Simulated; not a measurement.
# Timings for MgMo30: PBE and r²SCAN

The system is a supercell of composition MgMo30. A run at the r²SCAN level (31 atoms, 2×2×2 k mesh) needed 3.9 s, on one NVIDIA H100 GPU and 2 threads of an AMD EPYC 7R13 (Zen 3). Every run below took under ten seconds.

Cell: 31 atoms, edges of 8.942 Å, angles of 60°, 16.31 Å³ per atom. Single points with forces, run with an electronic-structure code. Settings: no spin polarisation. Hardware for each run: one NVIDIA H100 GPU and 2 threads of an AMD EPYC 7R13 (Zen 3).

| Method | Basis | k mesh | Gap (eV) | Largest force (eV/Å) | Wall time |
| --- | --- | --- | --- | --- | --- |
| PBE | PAW (an earlier set), 420 eV | 4×4×4 | none | 0.334 | 6.2 s |
| r²SCAN | PAW (an earlier set), 500 eV | 2×2×2 | none | 0.081 | 3.9 s |

No ratio is drawn from the two times, since the runs differ in settings.

Each time is the wall time of a single run on a shared host, where other jobs can slow it. Other jobs may have used the GPU too. The times of the program are those of a development build of December 2026. The results hold for the settings shown, and need not be converged.
